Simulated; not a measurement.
# How long does HSE06 take for B62SnP64?

The system is a supercell of composition B62SnP64 with a charge of −2 per cell. A run at the HSE06 level (127 atoms, 1×1×1 shifted k mesh) finished in 46 s, on one NVIDIA H100 GPU and 4 threads of an AMD EPYC 7R13 (Zen 3). Every run below took under a minute.

Cell: 127 atoms, edges of 12.864 Å, angles of 60°, 11.85 Å³ per atom. Single points with forces, run with an electronic-structure code. Settings: a 1×1×1 shifted k mesh; no spin polarisation. Each run used one NVIDIA H100 GPU and 4 threads of an AMD EPYC 7R13 (Zen 3).

| Method | Basis | Gap (eV) | Largest force (eV/Å) | Wall time |
| --- | --- | --- | --- | --- |
| r²SCAN | PAW (an earlier set), 500 eV | 0.50 | 0.423 | 8.9 s |
| HSE06 | PAW (an earlier set), 420 eV | 0.93 | 0.499 | 46 s |

No ratio is drawn from the two times, since the runs differ in settings.

Each time is the wall time of a single run on a host shared with other jobs, which makes it rough. Other jobs may have used the GPU too. The program was a development build of December 2026, and later builds may differ in speed. Gaps lie between the cell's highest filled and lowest empty level on the k mesh. The results hold for the settings shown, and need not be converged.
